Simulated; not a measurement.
# InH3OCl: results and run times by method

InH3OCl has 6 atoms, and is taken here with a charge of +1 and with spin multiplicity 1. A run at the CCSD(T)/def2-TZVPP level (165 basis functions) took 42 s, on 2 threads of an Arm Neoverse V2. Every run below took under a minute.

Neighbour distances: In–O 2.48 Å, Cl–H 1.29 Å, O–H 0.96 Å. No bond of normal length joins InH2O and HCl, which come within 3.13 Å. Single points, computed with an electronic-structure code. Settings: def2-TZVPP (165 functions); core potential. Hardware for each run: 2 threads of an Arm Neoverse V2.

| Method | Energy (hartree) | Correlation energy (hartree) | HOMO–LUMO gap (eV) | Wall time | Notes |
| --- | --- | --- | --- | --- | --- |
| PBE-D4 | −726.97195 | – | – | 1.7 s |  |
| r²SCAN-D4 | −727.23264 | – | – | 3.6 s |  |
| B3LYP-D4 | −727.33205 | – | – | 2.5 s |  |
| PBE0-D4 | −727.00372 | – | 6.79 | 2.4 s |  |
| ωB97M-V | −727.12830 | – | – | 7.5 s |  |
| CCSD(T) | −725.97203 | −0.75806 | – | 42 s | 10 frozen orbitals |

With matching settings and hardware, r²SCAN-D4 took about 2.1 times as long as PBE-D4, ωB97M-V about 4.4 times and CCSD(T) about 25 times.

The CCSD(T) run was launched with `dft run in.yaml --threads 2 --pin off --events-out ev --progress --plain --max-ram 4352MiB`.

Each time is the wall time of a single run on a host shared with other jobs, which makes it rough. The program was a development build of December 2026, and later builds may differ in speed. Unless noted, its times include a search for a lower state from other starts. The results hold for the settings shown, and need not be converged.
